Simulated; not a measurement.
Be7O8: results and run times by method

Be7O8 has 15 atoms, and is taken here as neutral and with spin multiplicity 1. A run at the PBE0-D4/def2-TZVP level (381 basis functions) finished in 17 s, on 4 threads of an Arm Neoverse V2, building on an earlier run. Every run below took under a minute.

Neighbour distances: O–O 1.60 Å, Be–O 1.43 to 1.62 Å. Single points, run with an electronic-structure code. Settings: def2-TZVP (381 functions); no search from other starts; started from an earlier run. Each one ran with 4 threads of an Arm Neoverse V2.

Method     Energy (hartree)  HOMO–LUMO gap (eV)  Dipole (D)  Wall time  Notes
PBE-D4     −705.28508        3.09                0.24        9.0 s      also forces
r²SCAN-D4  −705.77398        3.75                –           14 s
PBE0-D4    −705.29142        6.19                –           17 s

No ratio to PBE-D4 is drawn for r²SCAN-D4 or PBE0-D4, since the runs differ in settings.

The PBE0-D4 run was launched with:
    dft run in.yaml --threads 4 --pin off --events-out ev --progress --plain --max-ram 6963MiB

Times are wall-clock times, each measured once on a host shared with other jobs, which makes it rough. The times of the program are those of a development build of December 2026. The results hold for the settings shown, and need not be converged.
